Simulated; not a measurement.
# How long does CCSD(T) take for GeSi2H3S?

GeSi2H3S (SMILES [SiH3][Ge]1=[Si]=[S+]1) has 7 atoms, and is taken here with a charge of +1 and with spin multiplicity 1. A run at the CCSD(T)/def2-SVP level (101 basis functions) needed 5.1 s, on 2 threads of an Intel Xeon 6975P-C (Granite Rapids).

Neighbour distances: Ge–S 2.30 Å, Ge–Si 2.49 to 2.51 Å, Si–S 2.13 Å, Si–H 1.48 Å. Single points, run with an electronic-structure code. Each run used 2 threads of an Intel Xeon 6975P-C (Granite Rapids).

| Method | Basis | Energy (hartree) | Correlation energy (hartree) | Wall time | Notes |
| --- | --- | --- | --- | --- | --- |
| MP2 | def2-TZVPP (216 functions) | −3052.91448 | −0.61373 | 6.9 s | 24 frozen orbitals |
| CCSD(T) | def2-SVP (101 functions) | −3052.26518 | −0.57571 | 5.1 s | 24 frozen orbitals |

No cost ratio is given, since the runs differ in settings.

Another geometry was used too. Neighbour distances: Ge–S 2.28 Å, Ge–Si 2.52 to 2.57 Å, Si–S 2.14 Å, Si–H 1.47 Å. Single point, run with an electronic-structure code. Settings: def2-SVP (101 functions); no search from other starts. r²SCAN-D4 took 1.2 s on 2 threads of an Intel Xeon 6975P-C (Granite Rapids). Result: energy −3055.06868 hartree, HOMO–LUMO gap 2.55 eV.

The CCSD(T)/def2-SVP run was launched with `dft run input.yaml --threads 2 --pin off --max-ram 4350MiB --events-out events.jsonl --progress --plain --runs-dir runs`.

Each time is the wall time of a single run on a host shared with other jobs, which makes it rough. The times of the program are those of a development build of December 2026. Unless noted, its times include a search for a lower state from other starts. The results hold for the settings shown, and need not be converged.
